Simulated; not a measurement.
# The cost of calculations on C7H4FN

C7H4FN (SMILES N#Cc1ccccc1F) has 13 atoms, and is taken here as neutral and with spin multiplicity 3, which need not be its ground state. A run at the PBE0/def2-SVPD level (215 basis functions) finished in 8.4 s, on 4 threads of an AMD EPYC 9R45 (Zen 5). Every run below took under a minute.

Neighbour distances: C–F 1.33 Å, C–N 1.16 Å, C–C 1.39 to 1.43 Å, C–H 1.09 Å. Single point, computed with an electronic-structure code. Settings: def2-SVPD (215 functions); unrestricted. PBE0 took 8.4 s on 4 threads of an AMD EPYC 9R45 (Zen 5). Result: energy −422.81796 hartree.

Another geometry was used too. Neighbour distances: C–F 1.34 Å, C–N 1.15 Å, C–C 1.38 to 1.41 Å, C–H 1.08 Å. Single point, run with an electronic-structure code. Settings: def2-SVP (146 functions); unrestricted; no search from other starts. r²SCAN-D4 took 12 s on 2 threads of an Intel Xeon at 2.5 GHz (Skylake/Cascade Lake). Result: energy −423.04484 hartree.

The PBE0/def2-SVPD run was launched with `dft run input.yaml --threads 4 --pin off --max-ram 7830MiB --events-out events.jsonl --progress --plain --runs-dir runs`.

Times are wall-clock times, each measured once on a shared host, where other jobs can slow it. The program was a development build of December 2026, and later builds may differ in speed. Unless noted, its times include a search for a lower state from other starts. Results belong to these settings; their convergence is not shown here.
